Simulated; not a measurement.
# C6H14Cl2Ge: results and run times by method

C6H14Cl2Ge has 23 atoms, and is taken here as neutral and with spin multiplicity 3, which need not be its ground state. A run at the PBE0-D4/def2-TZVP level (392 basis functions) took 52 s, on 4 threads of an Arm Neoverse V1.

Neighbour distances: Ge–Cl 2.20 Å, Ge–C 1.98 Å, C–C 1.53 Å, C–H 1.11 Å. Single points, computed with an electronic-structure code. Settings: def2-TZVP (392 functions); unrestricted; no search from other starts. Each run used 4 threads of an Arm Neoverse V1.

| Method | Energy (hartree) | Wall time | Notes |
| --- | --- | --- | --- |
| PBE-D4 | −3233.49605 | 22 s | started from an earlier run |
| r²SCAN-D4 | −3234.28488 | 45 s | started from an earlier run |
| PBE0-D4 | −3233.64710 | 52 s |  |

No ratio to PBE-D4 is drawn for r²SCAN-D4 or PBE0-D4, because of different settings or a start from an earlier run.

The PBE0-D4 run was launched with `dft run in.yaml --threads 4 --pin off --events-out ev --progress --plain --max-ram 6963MiB`.

Each time is the wall time of a single run on a host shared with other jobs, which makes it rough. The program was a development build of December 2026, and later builds may differ in speed. The results hold for the settings shown, and need not be converged.
